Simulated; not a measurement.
# How long does CCSD(T) take for CuGeSiHCl?

CuGeSiHCl has 5 atoms, and is taken here as neutral and with spin multiplicity 2. A run at the CCSD(T)/def2-SVP level (104 basis functions) finished in 39 s, on 2 threads of an Intel Xeon Platinum 8488C (Sapphire Rapids).

Neighbour distances include: Cu–Ge 2.52 Å, Ge–Cl 2.59 Å, Cu–Cl 2.19 Å, Ge–Si 2.47 Å. Single points, run with an electronic-structure code. Settings: unrestricted. Each run used 2 threads of an Intel Xeon Platinum 8488C (Sapphire Rapids).

| Method | Basis | Energy (hartree) | Correlation energy (hartree) | Dipole (D) | Wall time | Notes |
| --- | --- | --- | --- | --- | --- | --- |
| PBE0 | def2-TZVPD (200 functions) | −4467.08302 | – | 1.01 | 20 s | also forces |
| MP2 | def2-TZVPP (210 functions) | −4464.73452 | −1.41255 | – | 56 s | 24 frozen orbitals |
| CCSD(T) | def2-SVP (104 functions) | −4463.42748 | −0.85608 | – | 39 s | 24 frozen orbitals |

No ratio to PBE0/def2-TZVPD is drawn for MP2/def2-TZVPP or CCSD(T)/def2-SVP, since the runs differ in settings.

The CCSD(T)/def2-SVP run was launched with `dft run input.yaml --threads 2 --pin off --max-ram 4350MiB --events-out events.jsonl --progress --plain --runs-dir runs`.

Each time is the wall time of a single run on a host shared with other jobs, which makes it rough. The times of the program are those of a development build of December 2026. Unless noted, its times include a search for a lower state from other starts. Results belong to these settings; their convergence is not shown here.
